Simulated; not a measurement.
# Timings for Si2H4SF: PBE and PBE0

Si2H4SF has 8 atoms, and is taken here as neutral and with spin multiplicity 2. A run at the PBE0-D4/def2-SVP level (88 basis functions) took 6.5 s, on 1 thread of an Arm Neoverse V1. Every run below took under ten seconds.

Neighbour distances: Si–S 2.13 to 2.19 Å, Si–Si 2.24 Å, Si–F 1.62 Å, Si–H 1.48 to 1.49 Å. No bond of normal length joins Si2H3SF and H, which come within 1.97 Å. Single point with forces, run with an electronic-structure code. Settings: def2-SVP (88 functions); unrestricted. PBE0-D4 took 6.5 s on 1 thread of an Arm Neoverse V1. Result: energy −1078.54318 hartree, dipole 1.94 D.

Another geometry was used too. Neighbour distances: Si–S 2.15 to 2.21 Å, Si–Si 2.26 Å, Si–F 1.64 Å, Si–H 1.49 to 1.50 Å. No bond of normal length joins Si2H3SF and H, which come within 3.42 Å. Single point with forces, run with an electronic-structure code. Settings: def2-SVP (88 functions); unrestricted. PBE-D4 took 9.5 s on 1 thread of an Arm Neoverse N1. Result: energy −1078.45367 hartree, dipole 1.74 D.

The PBE0-D4 run was launched with `dft run input.yaml --threads 1 --pin off --max-ram 2560MiB --backend cpu --events-out ev --progress --plain --runs-dir out`.

Each time is the wall time of a single run on a shared host, where other jobs can slow it. The program was a development build of December 2026, and later builds may differ in speed. Unless noted, its times include a search for a lower state from other starts. The results hold for the settings shown, and need not be converged.
